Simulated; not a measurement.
# What HF and r²SCAN cost for BSiNH4

BSiNH4 has 7 atoms, and is taken here as neutral and with spin multiplicity 1. A run at the r²SCAN-D4/def2-SVP level (66 basis functions) took 0.97 s, on 2 threads of an Arm Neoverse V1. Every run below took under ten seconds.

Neighbour distances: B–N 1.35 Å, Si–H 1.48 Å, N–H 1.01 Å. No bond of normal length joins BNH2 and SiH2, which come within 2.84 Å. Single points, run with an electronic-structure code. Each run used 2 threads of an Arm Neoverse V1.

| Method | Basis | Energy (hartree) | Wall time | Notes |
| --- | --- | --- | --- | --- |
| r²SCAN-D4 | def2-SVP (66 functions) | −371.10860 | 0.97 s | no search from other starts |
| HF | STO-3G (23 functions) | −365.82898 | 0.08 s |  |

No cost ratio is given, since the runs differ in settings.

The r²SCAN-D4/def2-SVP run was launched with `dft run input.yaml --threads 2 --pin off --max-ram 4350MiB --events-out events.jsonl --progress --plain --runs-dir runs`.

Each time is the wall time of a single run on a shared host, where other jobs can slow it. The times of the program are those of a development build of December 2026. Unless noted, its times include a search for a lower state from other starts. The results hold for the settings shown, and need not be converged.
